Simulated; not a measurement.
# Timings for WNH8F: PBE and PBE0

WNH8F has 11 atoms, and is taken here as neutral and with spin multiplicity 1. A geometry optimisation at the PBE0-D4/def2-SVP level (100 basis functions) finished in 54 s, on 2 threads of an Intel Xeon 6975P-C (Granite Rapids). Every run below took under a minute.

Neighbour distances at the start include: W–F 1.89 Å, W–N 2.01 Å, W–H 1.66 to 1.69 Å, N–H 1.01 to 1.02 Å. No bond of normal length joins WNH6F and H2, which come within 2.27 Å. Geometry optimisation, computed with an electronic-structure code. Settings: def2-SVP (100 functions); core potential. PBE0-D4 took 54 s on 2 threads of an Intel Xeon 6975P-C (Granite Rapids). Result: energy −226.16789 hartree, dipole 3.18 D.

Neighbour distances at the start include: W–F 1.90 Å, W–N 2.02 Å, W–H 1.68 to 1.70 Å, N–H 1.02 to 1.03 Å. No bond of normal length joins WNH6F and H2, which come within 2.27 Å. Geometry optimisation, run with an electronic-structure code. Settings: def2-SVP (100 functions); core potential. PBE took 55 s on 2 threads of an Intel Xeon 6975P-C (Granite Rapids). Result: energy −226.21880 hartree, dipole 3.32 D.

The PBE0-D4 run was launched with `dft run input.yaml --threads 2 --pin off --max-ram 3072MiB --backend cpu --events-out ev --progress --plain --runs-dir out`.

Times are wall-clock times, each measured once on a host shared with other jobs, which makes it rough. The times of the program are those of a development build of December 2026. Unless noted, its times include a search for a lower state from other starts. The results hold for the settings shown, and need not be converged.
